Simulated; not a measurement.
The cost of calculations on KIn32As32

The system is a supercell of composition KIn32As32. A run at the HSE06 level (65 atoms, 1×1×1 shifted k mesh) took 4.8 min, on one NVIDIA H100 GPU and 4 threads of an AMD EPYC 7R13 (Zen 3). Every run below took under five minutes.

Cell: 65 atoms, edges of 12.175 Å, angles of 90°, 27.76 Å³ per atom. Single point with forces, populations and analysis of states, run with an electronic-structure code. Settings: plane waves to 420 eV with PAW; a 1×1×1 shifted k mesh; spin-polarised; symmetry off. HSE06 took 4.8 min on one NVIDIA H100 GPU and 4 threads of an AMD EPYC 7R13 (Zen 3). Result: largest force 0.108 eV/Å.

At one k point in this cell, the results of HSE06 may be off.

Starting cell: 65 atoms, edges of 12.175 Å, angles of 90°, 27.76 Å³ per atom. Its atoms' positions may differ from those above. Relaxation of the atoms, run with an electronic-structure code. Further output: populations and fields on a grid. Settings: plane waves to 420 eV with PAW; a 1×1×1 shifted k mesh; spin-polarised; symmetry off. PBEsol took 18 s on one NVIDIA H100 GPU and 4 threads of an AMD EPYC 7R13 (Zen 3). Result: gap 0.02 eV, net moment 0.51 μB.

The HSE06 run was launched with:
    dft run in.yaml --threads 4 --pin off --max-ram 42750MiB --runs-dir r --events-out ev --progress --plain --backend cuda --devices 0, --max-vram 37GiB

Each time is the wall time of a single run on a host shared with other jobs, which makes it rough. Other jobs may have used the GPU too. The times of the program are those of a development build of December 2026. With spin, its times can include a search for a lower state. Gaps lie between the cell's highest filled and lowest empty level on the k mesh. Results belong to these settings; their convergence is not shown here.
